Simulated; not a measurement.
# How long does MRCISD+Q take for GaGeSiH?

GaGeSiH has 4 atoms, and is taken here as neutral and with spin multiplicity 3, which need not be its ground state. A run at the MRCISD+Q(6,6)/STO-3G level (46 basis functions) needed 62 s, on 1 thread of an Intel Xeon at 2.5 GHz. Every run below took under five minutes.

Neighbour distances: Ga–Ge 2.42 Å, Ga–Si 2.40 Å, Si–H 1.53 Å. Single points, run with an electronic-structure code. Each run used 1 thread of an Intel Xeon at 2.5 GHz.

| Method | Basis | Energy (hartree) | Correlation energy (hartree) | Dipole (D) | Wall time | Notes |
| --- | --- | --- | --- | --- | --- | --- |
| PBE | cc-pVDZ (77 functions) | −4291.04907 | – | – | 31 s | unrestricted |
| r²SCAN | cc-pVDZ (77 functions) | −4291.74121 | – | 0.14 | 1.7 min | unrestricted; also forces |
| HF | cc-pVDZ (77 functions) | −4287.99040 | – | – | 3.5 min | unrestricted |
| B3LYP | cc-pVDZ (77 functions) | −4291.91340 | – | – | 37 s | unrestricted |
| CAM-B3LYP | cc-pVDZ (77 functions) | −4292.02317 | – | – | 37 s | unrestricted |
| ωB97X-V | cc-pVDZ (77 functions) | −4291.35220 | – | – | 97 s | unrestricted |
| B2PLYP | cc-pVDZ (77 functions) | −4290.83012 | – | – | 57 s | 33 frozen orbitals; unrestricted |
| MP2 | 6-31G (73 functions) | −4287.43601 | −0.09521 | – | 74 s | 33 frozen orbitals; unrestricted |
| RPA@PBE | cc-pVDZ (77 functions) | −4288.32500 | −0.39444 | – | 50 s | 33 frozen orbitals; unrestricted |
| MRCISD+Q(6,6) | STO-3G (46 functions) | −4238.96765 | – | – | 62 s | frozen core; restricted open-shell |

No ratio to PBE/cc-pVDZ is drawn for the higher levels, because of different settings or searches for a lower state. ⟨S²⟩ of the unrestricted determinant reaches 2.61, against 2.00 for a pure spin state. A busy host probably lengthened the run of HF/cc-pVDZ.

The MRCISD+Q(6,6)/STO-3G run was launched with `dft run in.yaml --threads 1 --pin off --events-out ev --progress --plain --max-ram 2393MiB`.

Each time is the wall time of a single run on a host shared with other jobs, which makes it rough. The times of the program are those of a development build of December 2026. Unless noted, its times include a search for a lower state from other starts. The results hold for the settings shown, and need not be converged.
